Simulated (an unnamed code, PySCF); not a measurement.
VN3H6: results and run times by method

VN3H6 has 10 atoms, and is taken here as neutral and with spin multiplicity 3, which need not be its ground state. A run at the CCSD(T)/def2-TZVP level (174 basis functions) finished in 65 s in the unnamed code, on 4 threads of an Intel Xeon 6975P-C (Granite Rapids), building on an earlier run. Every run below took under five minutes.

Neighbour distances: V–N 1.85 to 1.86 Å, N–H 1.03 Å. Single points, run with the unnamed code. Settings: def2-TZVP (174 functions); unrestricted; no search from other starts; started from an earlier run. Each run used 4 threads of an Intel Xeon 6975P-C (Granite Rapids).

Method     Energy (hartree)  Correlation energy (hartree)  Dipole (D)  Wall time  Notes
PBE-D4     −1111.58801       –                             –           1.5 s
revPBE-D4  −1111.87627       –                             –           1.4 s
r²SCAN-D4  −1111.88382       –                             0.50        2.8 s      also forces
B3LYP-D4   −1112.03154       –                             –           2.4 s
LC-ωPBE    −1111.70337       –                             –           4.4 s
PBE0-D4    −1111.59332       –                             –           2.8 s
RPA@PBE    −1111.36851       −1.65016                      –           2.5 s      8 frozen orbitals
CCSD(T)    −1110.93417       −1.09591                      –           65 s       8 frozen orbitals

No ratio to PBE-D4 is drawn for the higher levels, because of different settings or a start from an earlier run.

Another geometry was used too. Neighbour distances: V–N 1.77 Å, N–H 1.02 Å. Single point, computed with PySCF 2.14.0. Settings: 6-31G* (88 functions); unrestricted. MP2 (8 frozen orbitals) result: energy −1110.41547 hartree, correlation energy −0.77099 hartree.

The CCSD(T)/def2-TZVP run was launched with:
    dft run in.yaml --threads 4 --pin off --events-out ev --progress --plain --max-ram 8704MiB

Times are wall-clock times, each measured once on a shared host, where other jobs can slow it. The times of the unnamed code are those of a development build of December 2026. Results belong to these settings; their convergence is not shown here.
